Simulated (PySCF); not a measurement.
# Timings for AlH4: HF, CCSD(T) and more

AlH4 has 5 atoms, and is taken here with a charge of −1 and with spin multiplicity 1. A run at the CCSD(T)/jun-cc-pV(T+d)Z level (104 basis functions) took 13 s in PySCF, on 1 thread of an Arm Neoverse V1. Every run below took under a minute.

Neighbour distances: Al–H 1.60 Å. No bond of normal length joins AlH2, H and H, which come within 0.78 Å. Single points, computed with PySCF 2.14.0 (with in-house routines). Hardware for each run: 1 thread of an Arm Neoverse V1.

| Method | Basis | Energy (hartree) | Correlation energy (hartree) | HOMO–LUMO gap (eV) | Wall time | Notes |
| --- | --- | --- | --- | --- | --- | --- |
| HF | jun-cc-pV(T+d)Z (104 functions) | −244.15562 | – | 4.28 | 0.25 s | density fitting |
| B3LYP-D3(BJ) | ma-def2-TZVP (65 functions) | −244.80637 | – | 2.31 | 0.48 s | density fitting |
| MP2 | jun-cc-pV(T+d)Z (104 functions) | −244.29121 | −0.13570 | – | 1.6 s | 5 frozen orbitals |
| CCSD(T) | jun-cc-pV(T+d)Z (104 functions) | −244.32653 | −0.17101 | – | 13 s | 5 frozen orbitals |

No ratio to HF/jun-cc-pV(T+d)Z is drawn for B3LYP-D3(BJ)/ma-def2-TZVP, MP2/jun-cc-pV(T+d)Z or CCSD(T)/jun-cc-pV(T+d)Z, since the runs differ in settings. The highest filled level lies above zero in at least one run, where the extra charge is then held only by the finite basis. MP2/jun-cc-pV(T+d)Z gives 79 % of the correlation energy of CCSD(T)/jun-cc-pV(T+d)Z.

Each time is the wall time of a single run on a shared host, where other jobs can slow it. The results hold for the settings shown, and need not be converged.
